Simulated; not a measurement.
# Timings for C15H24CrN3O3: PBE, RPA@PBE and more

C15H24CrN3O3 has 46 atoms, and is taken here as neutral and with spin multiplicity 4, which need not be its ground state. A run at the RPA@PBE/def2-SVP level (445 basis functions) finished in 11 s, on one NVIDIA H100 GPU and 4 threads of an AMD EPYC 7R13 (Zen 3), building on an earlier run.

Neighbour distances include: Cr–O 1.96 to 1.97 Å, Cr–N 1.99 to 2.01 Å, C–O 1.28 to 1.29 Å, C–N 1.32 Å. Single points, run with an electronic-structure code. Settings: unrestricted; no search from other starts. Each one ran with one NVIDIA H100 GPU and 4 threads of an AMD EPYC 7R13 (Zen 3).

| Method | Basis | Energy (hartree) | Correlation energy (hartree) | Dipole (D) | Wall time | Notes |
| --- | --- | --- | --- | --- | --- | --- |
| PBE-D4 | def2-TZVP (840 functions) | −2019.66170 | – | – | 8.0 s | density fitting; started from an earlier run |
| r²SCAN-D4 | def2-TZVP (840 functions) | −2020.50132 | – | – | 10 s | density fitting; started from an earlier run |
| HF | 6-31G (264 functions) | −2012.95610 | – | – | 4.3 s |  |
| B3LYP-D4 | 6-31G (264 functions) | −2020.42475 | – | – | 6.5 s |  |
| PBE0-D4 | def2-TZVP (840 functions) | −2019.71767 | – | 2.45 | 13 s | density fitting; started from an earlier run; also forces |
| r²SCAN0-D4 | def2-TZVP (840 functions) | −2020.32872 | – | – | 15 s | density fitting; started from an earlier run |
| PBE-QIDH | def2-SVPD (655 functions) | −2017.98922 | – | – | 26 s | 26 frozen orbitals; density fitting; also forces |
| MP2 | def2-SVP (445 functions) | −2015.91148 | −3.35095 | – | 8.5 s | 26 frozen orbitals; started from an earlier run |
| RPA@PBE | def2-SVP (445 functions) | −2017.65251 | −5.40894 | – | 11 s | 26 frozen orbitals; started from an earlier run |

No ratio to PBE-D4/def2-TZVP is drawn for the higher levels, because of different settings or a start from an earlier run.

The RPA@PBE/def2-SVP run was launched with `dft run in.yaml --threads 4 --pin off --events-out ev --progress --plain --max-ram 46080MiB --backend cuda --devices 0, --max-vram 37GiB`.

Each time is the wall time of a single run on a shared host, where other jobs can slow it. Other jobs may have used the GPU too. The times of the program are those of a development build of December 2026. Results belong to these settings; their convergence is not shown here.
